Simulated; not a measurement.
# Zn7H20Se7: results and run times by method

Zn7H20Se7 has 34 atoms, and is taken here as neutral and with spin multiplicity 3, which need not be its ground state. A run at the PBE0-D4/def2-TZVP level (792 basis functions) took 96 s, on one NVIDIA H100 GPU and 4 threads of an AMD EPYC 7R13 (Zen 3). Every run below took under five minutes.

Neighbour distances: Zn–Se 2.47 to 2.70 Å, Zn–Zn 2.63 to 2.98 Å, Se–H 1.47 to 1.49 Å, Zn–H 1.55 to 1.81 Å. No bond of normal length joins Zn6H13Se4 and ZnH7Se3, which come within 3.15 Å. Single points, computed with an electronic-structure code. Settings: def2-TZVP (792 functions); unrestricted; no search from other starts; density fitting. Each run used one NVIDIA H100 GPU and 4 threads of an AMD EPYC 7R13 (Zen 3).

| Method | Energy (hartree) | Wall time | Notes |
| --- | --- | --- | --- |
| PBE-D4 | −29274.28420 | 34 s | started from an earlier run |
| PBE0-D4 | −29274.93966 | 96 s |  |

No ratio is drawn from the two times, since the runs differ in settings.

The PBE0-D4 run was launched with `dft run in.yaml --threads 4 --pin off --events-out ev --progress --plain --max-ram 66560MiB --backend cuda --devices 0, --max-vram 37GiB`.

Times are wall-clock times, each measured once on a host shared with other jobs, which makes it rough. Other jobs may have used the GPU too. The program was a development build of December 2026, and later builds may differ in speed. The results hold for the settings shown, and need not be converged.
